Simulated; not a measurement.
# C10H20CrN2O4: results and run times by method

C10H20CrN2O4 has 37 atoms, and is taken here with a charge of +2 and with spin multiplicity 3, which need not be its ground state. A run at the B2PLYP/def2-TZVP level (661 basis functions) finished in 11 s, on one NVIDIA H100 GPU and 2 threads of an AMD EPYC 7R13 (Zen 3), building on an earlier run. Every run below took under a minute.

Neighbour distances include: Cr–O 1.95 Å, Cr–N 2.09 Å, C–O 1.29 Å, C–C 1.41 to 1.50 Å. Single points, run with an electronic-structure code. Settings: def2-TZVP (661 functions); unrestricted; no search from other starts; density fitting. Each run used one NVIDIA H100 GPU and 2 threads of an AMD EPYC 7R13 (Zen 3).

| Method | Energy (hartree) | Wall time | Notes |
| --- | --- | --- | --- |
| PBE-D4 | −1846.79725 | 6.5 s | started from an earlier run |
| r²SCAN-D4 | −1847.50921 | 9.0 s | started from an earlier run |
| BHLYP-D4 | −1847.44205 | 14 s | started from an earlier run |
| LC-ωPBE | −1847.18805 | 13 s | started from an earlier run |
| PBE0-D4 | −1846.81277 | 8.0 s |  |
| B2PLYP | −1847.04545 | 11 s | 21 frozen orbitals; started from an earlier run |

No ratio to PBE-D4 is drawn for the higher levels, because of different settings or a start from an earlier run. ⟨S²⟩ of the unrestricted determinant reaches 3.03, against 2.00 for a pure spin state.

The B2PLYP run was launched with `dft run in.yaml --threads 2 --pin off --events-out ev --progress --plain --max-ram 22528MiB --backend cuda --devices 0, --max-vram 18GiB`.

Each time is the wall time of a single run on a host shared with other jobs, which makes it rough. Other jobs may have used the GPU too. The times of the program are those of a development build of December 2026. The results hold for the settings shown, and need not be converged.
